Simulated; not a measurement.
# What PBE and HSE06 cost for Ge12Te11

The system is a supercell of composition Ge12Te11 with a charge of +2 per cell. A run at the HSE06 level (23 atoms, 1×1×1 shifted k mesh) needed 44 s, on one NVIDIA H100 GPU and 2 threads of an AMD EPYC 7R13 (Zen 3), building on an earlier run. Every run below took under a minute.

Cell: 23 atoms, edges of 8.454, 8.454 and 10.941 Å, angles of 90°, 90° and 120°, 29.44 Å³ per atom. Single points with forces, computed with an electronic-structure code. Settings: a 1×1×1 shifted k mesh; no spin polarisation. Hardware for each run: one NVIDIA H100 GPU and 2 threads of an AMD EPYC 7R13 (Zen 3).

| Method | Basis | Gap (eV) | Largest force (eV/Å) | Wall time | Notes |
| --- | --- | --- | --- | --- | --- |
| PBE | PAW (an earlier set), 550 eV | 1.09 | 0.022 | 10 s |  |
| r²SCAN | PAW (an earlier set), 500 eV | 1.17 | 0.241 | 11 s |  |
| HSE06 | PAW (an earlier set), 420 eV | – | 0.203 | 44 s | started from an earlier run; also populations and analysis of states |

No ratio to PBE is drawn for r²SCAN or HSE06, since the runs differ in settings. At one k point in this cell, the results of HSE06 may be off.

Times are wall-clock times, each measured once on a host shared with other jobs, which makes it rough. Other jobs may have used the GPU too. The times of the program are those of a development build of December 2026. Gaps lie between the cell's highest filled and lowest empty level on the k mesh. The 1×1×1 mesh is coarse, and a denser one would cost more. Results belong to these settings; their convergence is not shown here.
